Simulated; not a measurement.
# CH9GeNSi: results and run times by method

CH9GeNSi (SMILES [CH3][GeH2][SiH2]N) has 13 atoms, and is taken here as neutral and with spin multiplicity 3, which need not be its ground state. A run at the r²SCAN0-D3(BJ)-ATM/def2-mTZVPP level (151 basis functions) finished in 13 s, on 4 threads of an Intel Xeon Platinum 8259CL (Cascade Lake). Every run below took under a minute.

Neighbour distances include: Ge–Si 2.39 Å, Ge–C 1.96 Å, Si–N 1.73 Å, Ge–H 1.55 Å. Single point, computed with an electronic-structure code. Settings: def2-mTZVPP (151 functions); restricted open-shell. r²SCAN0-D3(BJ)-ATM took 13 s on 4 threads of an Intel Xeon Platinum 8259CL (Cascade Lake). Result: energy −2464.51523 hartree.

Another geometry was used too. Neighbour distances include: Ge–Si 2.34 Å, Ge–C 1.97 Å, Si–N 1.72 Å, Ge–H 1.51 to 1.52 Å. Single point, computed with an electronic-structure code. Settings: def2-SVP (123 functions); unrestricted; no search from other starts. r²SCAN-D4 took 2.6 s on 2 threads of an Intel Xeon 6975P-C (Granite Rapids). Result: energy −2464.06844 hartree.

The r²SCAN0-D3(BJ)-ATM/def2-mTZVPP run was launched with `dft run in.yaml --threads 4 --pin off --events-out ev --progress --plain --max-ram 10444MiB`.

Times are wall-clock times, each measured once on a shared host, where other jobs can slow it. The times of the program are those of a development build of December 2026. Unless noted, its times include a search for a lower state from other starts. Results belong to these settings; their convergence is not shown here.
